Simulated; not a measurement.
# The cost of calculations on Mg6N3

Mg6N3 has 9 atoms, and is taken here with a charge of +1 and with spin multiplicity 1. A run at the PBE0-D4/def2-TZVP level (285 basis functions) took 15 s, on one NVIDIA H100 GPU and 2 threads of an AMD EPYC 7R13 (Zen 3). Every run below took under a minute.

Neighbour distances: Mg–Mg 2.68 to 3.34 Å, Mg–N 1.95 to 2.20 Å. Single points, computed with an electronic-structure code. Settings: def2-TZVP (285 functions); no search from other starts. Each run used one NVIDIA H100 GPU and 2 threads of an AMD EPYC 7R13 (Zen 3).
- PBE-D4 (started from an earlier run): 12 s; energy −1363.76114 hartree, HOMO–LUMO gap 0.52 eV
- CAM-B3LYP-D4 (started from an earlier run): 15 s; energy −1364.55997 hartree, HOMO–LUMO gap 3.22 eV
- PBE0-D4: 15 s; energy −1363.83348 hartree, HOMO–LUMO gap 1.76 eV

No ratio to PBE-D4 is drawn for CAM-B3LYP-D4 or PBE0-D4, because of different settings or a start from an earlier run.

The PBE0-D4 run was launched with `dft run in.yaml --threads 2 --pin off --events-out ev --progress --plain --max-ram 32768MiB --backend cuda --devices 0, --max-vram 18GiB`.

Times are wall-clock times, each measured once on a host shared with other jobs, which makes it rough. Other jobs may have used the GPU too. The program was a development build of December 2026, and later builds may differ in speed. Results belong to these settings; their convergence is not shown here.
